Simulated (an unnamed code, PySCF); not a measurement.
# C7H9B: results and run times by method

C7H9B (SMILES CC#CB1CC=CC1) has 17 atoms, and is taken here as neutral and with spin multiplicity 1. A run at the CCSD(T)/def2-SVP level (157 basis functions) needed 53 s in the unnamed code, on 4 threads of an Arm Neoverse V1.

Neighbour distances: C–C 1.22 to 1.51 Å, B–C 1.51 to 1.59 Å, C–H 1.09 to 1.11 Å. Single points, run with the unnamed code. Hardware for each run: 4 threads of an Arm Neoverse V1.

| Method | Basis | Energy (hartree) | Correlation energy (hartree) | Wall time | Notes |
| --- | --- | --- | --- | --- | --- |
| MP2 | def2-TZVPP (374 functions) | −296.26692 | −1.21283 | 16 s | 8 frozen orbitals |
| CCSD(T) | def2-SVP (157 functions) | −295.84634 | −1.11214 | 53 s | 8 frozen orbitals |

No cost ratio is given, since the runs differ in settings.

Another geometry was used too. Neighbour distances: C–C 1.21 to 1.50 Å, B–C 1.49 to 1.59 Å, C–H 1.08 to 1.09 Å. NMR calculation with field gradients, run with PySCF 2.14.0 (with in-house routines). Settings: pcSseg-1 (181 functions); density fitting; PBE0. Result: mean C shielding 100.0 ppm, mean H shielding 28.53 ppm, HOMO–LUMO gap 5.46 eV.

Neighbour distances: C–C 1.21 to 1.50 Å, B–C 1.49 to 1.59 Å, C–H 1.08 to 1.09 Å. Single point, computed with the unnamed code. Settings: def2-SVP (157 functions); no search from other starts. r²SCAN-D4 took 2.5 s on 4 threads of an Arm Neoverse V1. Result: energy −296.54631 hartree.

The CCSD(T)/def2-SVP run was launched with `dft run input.yaml --threads 4 --pin off --max-ram 7830MiB --events-out events.jsonl --progress --plain --runs-dir runs`.

Times are wall-clock times, each measured once on a host shared with other jobs, which makes it rough. The times of the unnamed code are those of a development build of December 2026. Unless noted, its times include a search for a lower state from other starts. Results belong to these settings; their convergence is not shown here.
